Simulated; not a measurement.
# MgSiPH4F at 2 levels of theory: results, times and hardware

MgSiPH4F (SMILES [F][MgH-][SiH+]P) has 8 atoms, and is taken here as neutral and with spin multiplicity 1. A run at the r²SCAN-D4/def2-SVP level (88 basis functions) needed 1.8 s, on 2 threads of an Arm Neoverse V1. Every run below took under ten seconds.

Neighbour distances include: Si–P 2.26 Å, Mg–Si 2.61 Å, Mg–F 1.75 Å, P–H 1.39 to 1.41 Å. Single points, computed with an electronic-structure code. Each run used 2 threads of an Arm Neoverse V1.
- r²SCAN-D4 (def2-SVP, 88 functions; no search from other starts): 1.8 s; energy −932.68720 hartree
- HF (STO-3G, 36 functions): 0.14 s; energy −919.92627 hartree

No ratio is drawn from the two times, since the runs differ in settings.

The r²SCAN-D4/def2-SVP run was launched with `dft run input.yaml --threads 2 --pin off --max-ram 4350MiB --events-out events.jsonl --progress --plain --runs-dir runs`.

Times are wall-clock times, each measured once on a host shared with other jobs, which makes it rough. The program was a development build of December 2026, and later builds may differ in speed. Unless noted, its times include a search for a lower state from other starts. The results hold for the settings shown, and need not be converged.
